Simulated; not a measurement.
# Timings for InSi2H2SF: HF and r²SCAN

InSi2H2SF has 7 atoms, and is taken here as neutral and with spin multiplicity 1. A run at the r²SCAN-D4/def2-SVP level (104 basis functions) needed 1.2 s, on 2 threads of an Intel Xeon 6975P-C (Granite Rapids). Every run below took under ten seconds.

Neighbour distances include: In–S 2.75 Å, In–Si 3.09 Å, Si–S 2.07 Å, Si–Si 2.34 Å. Single points, computed with an electronic-structure code. Each run used 2 threads of an Intel Xeon 6975P-C (Granite Rapids).

| Method | Basis | Energy (hartree) | HOMO–LUMO gap (eV) | Wall time | Notes |
| --- | --- | --- | --- | --- | --- |
| r²SCAN-D4 | def2-SVP (104 functions) | −1267.98575 | 1.69 | 1.2 s | no search from other starts; core potential |
| HF | STO-3G (61 functions) | −6746.40327 | – | 0.52 s |  |

No ratio is drawn from the two times, since the runs differ in settings.

The r²SCAN-D4/def2-SVP run was launched with `dft run input.yaml --threads 2 --pin off --max-ram 4350MiB --events-out events.jsonl --progress --plain --runs-dir runs`.

Each time is the wall time of a single run on a shared host, where other jobs can slow it. The times of the program are those of a development build of December 2026. Unless noted, its times include a search for a lower state from other starts. The results hold for the settings shown, and need not be converged.
